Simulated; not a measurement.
# B24O35Cl: results and run times by method

The system is a supercell of composition B24O35Cl. A run at the HSE06 level (60 atoms, 1×1×1 shifted k mesh) finished in 94 s, on 8 threads of an Intel Xeon Platinum 8375C (Ice Lake), building on an earlier run. Every run below took under five minutes.

Cell: 60 atoms, edges of 11.257, 11.257 and 9.429 Å, angles of 131.3°, 131.3° and 84°, 9.13 Å³ per atom. Single points with forces, computed with an electronic-structure code. Settings: spin-polarised; total moment held. Each one ran with 8 threads of an Intel Xeon Platinum 8375C (Ice Lake).
- PBEsol (plane waves to 420 eV with PAW (an earlier set); 2×2×2 shifted mesh; started from an earlier run; also populations, field gradients and analysis of states): 25 s; gap 0.40 eV, largest force 0.181 eV/Å, net moment 1.00 μB
- r²SCAN (plane waves to 500 eV with PAW (an earlier set); 1×1×1 shifted mesh): 17 s; gap 1.04 eV, largest force 0.360 eV/Å, net moment 1.00 μB
- HSE06 (plane waves to 420 eV with PAW (an earlier set); 1×1×1 shifted mesh; started from an earlier run; also populations, field gradients and analysis of states): 94 s; gap 1.51 eV, largest force 0.458 eV/Å, net moment 1.00 μB

No ratio to PBEsol is drawn for r²SCAN or HSE06, since the runs differ in settings. At one k point in this cell, the results of HSE06 may be off.

The HSE06 run was launched with `dft run input.yaml --threads 8 --pin off --max-ram 19783MiB --backend cpu --events-out ev --progress --plain --runs-dir out`.

Times are wall-clock times, each measured once on a host shared with other jobs, which makes it rough. The program was a development build of December 2026, and later builds may differ in speed. With spin, its times can include a search for a lower state. Gaps lie between the cell's highest filled and lowest empty level on the k mesh. The 1×1×1 and 2×2×2 meshes are coarse, and a denser one would cost more. Results belong to these settings; their convergence is not shown here.
